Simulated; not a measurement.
# The cost of calculations on CHCaFS

CHCaFS (SMILES F[CH]1[S][Ca]1) has 5 atoms, and is taken here as neutral and with spin multiplicity 1. A run at the r²SCAN-D4/def2-SVP level (75 basis functions) took 4.2 s, on 1 thread of an Arm Neoverse V1.

Neighbour distances include: Ca–S 2.60 Å, Ca–C 3.03 Å, C–S 1.66 Å, C–F 1.41 Å. Single points, computed with an electronic-structure code. Each one ran with 1 thread of an Arm Neoverse V1.
- r²SCAN-D4 (def2-SVP, 75 functions; no search from other starts): 4.2 s; energy −1213.82102 hartree
- HF (STO-3G, 33 functions): 0.22 s; energy −1199.08273 hartree

No ratio is drawn from the two times, since the runs differ in settings.

The r²SCAN-D4/def2-SVP run was launched with `dft run input.yaml --threads 1 --pin off --max-ram 2610MiB --events-out events.jsonl --progress --plain --runs-dir runs`.

Times are wall-clock times, each measured once on a shared host, where other jobs can slow it. The times of the program are those of a development build of December 2026. Unless noted, its times include a search for a lower state from other starts. The results hold for the settings shown, and need not be converged.
